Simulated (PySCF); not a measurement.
# SiHBr at 2 levels of theory: results, times and hardware

The system is SiHBr in a periodic box. A run at the G₀W₀@PBE0 level (3 atoms, 1×1×1 k mesh) needed 5.3 s in PySCF, on 2 threads of an Arm Neoverse V2, building on an earlier run. Every run below took under ten seconds.

Cell: 3 atoms, edges of 12.000, 11.000 and 11.000 Å, angles of 90°. Single points, run with PySCF 2.14.0. Settings: Gaussian basis def2-svp (all-electron); a 1×1×1 k mesh; no spin polarisation; integrals read from an earlier run. Each run used 2 threads of an Arm Neoverse V2.

| Method | Gap (eV) | Correlation energy (eV/atom) | Wall time | Notes |
| --- | --- | --- | --- | --- |
| RPA@PBE | – | −4.373 | 8.9 s | 14 frozen bands; time includes a second solve with a finite-size correction |
| G₀W₀@PBE0 | 7.94 | – | 5.3 s | 14 frozen bands |

No ratio is drawn from the two times, because of a start from an earlier run. The 7.94 eV of G₀W₀@PBE0 is a quasiparticle gap; its starting point has 3.91 eV.

The G₀W₀@PBE0 run was launched with `OMP_NUM_THREADS=2 python -u run.py > log`.

Each time is the wall time of a single run on a host shared with other jobs, which makes it rough. Gaps lie between the cell's highest filled and lowest empty level on the k mesh. Results belong to these settings; their convergence is not shown here.
